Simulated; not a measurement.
What PBEsol and HSE06 cost for Ga8Sb3As5

The system is a periodic cell of composition Ga8Sb3As5. A run at the HSE06 level (64 atoms, 1×1×1 shifted k mesh) finished in 44 s, on one NVIDIA GB200 GPU and 8 threads of an Arm Neoverse V2.

Cell: 64 atoms, space group P1, edges of 11.657 Å, angles of 90°, 24.75 Å³ per atom. Single point with forces, populations and analysis of states, run with an electronic-structure code. Settings: plane waves to 420 eV with PAW; a 1×1×1 shifted k mesh; no spin polarisation; symmetry off. HSE06 took 44 s on one NVIDIA GB200 GPU and 8 threads of an Arm Neoverse V2. Result: largest force 0.028 eV/Å.

At one k point in this cell, the results of HSE06 may be off.

Starting cell: 64 atoms, space group P1, edges of 11.665 Å, angles of 90°, 24.80 Å³ per atom. Relaxation of the atoms and part of the cell, computed with an electronic-structure code. Further output: populations. Settings: plane waves to 420 eV with PAW; a 1×1×1 shifted k mesh; no spin polarisation; symmetry off. PBEsol took 5.6 s on one NVIDIA GB200 GPU and 8 threads of an Arm Neoverse V2. Result: relaxed volume 24.75 Å³/atom, gap 0.90 eV.

The HSE06 run was launched with:
    dft run in.yaml --threads 8 --pin off --max-ram 118750MiB --runs-dir r --events-out ev --progress --plain --backend cuda --devices 0, --max-vram 170GiB

Times are wall-clock times, each measured once on a host shared with other jobs, which makes it rough. Other jobs may have used the GPU too. The times of the program are those of a development build of December 2026. Gaps are read on the k mesh, which can miss the band edges. The results hold for the settings shown, and need not be converged.
